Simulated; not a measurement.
The cost of calculations on Na32NF31

The system is a supercell of composition Na32NF31 with a charge of −2 per cell. A run at the HSE06 level (64 atoms, 1×1×1 shifted k mesh) finished in 27 s, on one NVIDIA H100 GPU and 2 threads of an AMD EPYC 7R13 (Zen 3).

Cell: 64 atoms, edges of 9.260 Å, angles of 90°, 12.41 Å³ per atom. Single points with forces, populations and analysis of states, run with an electronic-structure code. Settings: a 1×1×1 shifted k mesh; no spin polarisation; symmetry off. Each one ran with one NVIDIA H100 GPU and 2 threads of an AMD EPYC 7R13 (Zen 3).

Method  Basis        Gap (eV)  Largest force (eV/Å)  Wall time
r²SCAN  PAW, 500 eV  1.23      0.043                 8.7 s
HSE06   PAW, 420 eV  1.92      0.121                 27 s

No ratio is drawn from the two times, since the runs differ in settings.

Starting cell: 64 atoms, edges of 9.260 Å, angles of 90°, 12.41 Å³ per atom. Its atoms' positions may differ from those above. Relaxation of the atoms, run with an electronic-structure code. Further output: populations and analysis of states. Settings: plane waves to 420 eV with PAW; a 1×1×1 shifted k mesh; no spin polarisation; symmetry off. HSE06 took 15 s on one NVIDIA GB200 GPU and 8 threads of an Arm Neoverse V2. Result: gap 2.05 eV.

The HSE06 (single point) run was launched with:
    dft run in.yaml --threads 2 --pin off --max-ram 20900MiB --runs-dir r --events-out ev --progress --plain --backend cuda --devices 0, --max-vram 18GiB

Times are wall-clock times, each measured once on a host shared with other jobs, which makes it rough. Other jobs may have used the GPU too. The program was a development build of December 2026, and later builds may differ in speed. Gaps lie between the cell's highest filled and lowest empty level on the k mesh. Results belong to these settings; their convergence is not shown here.
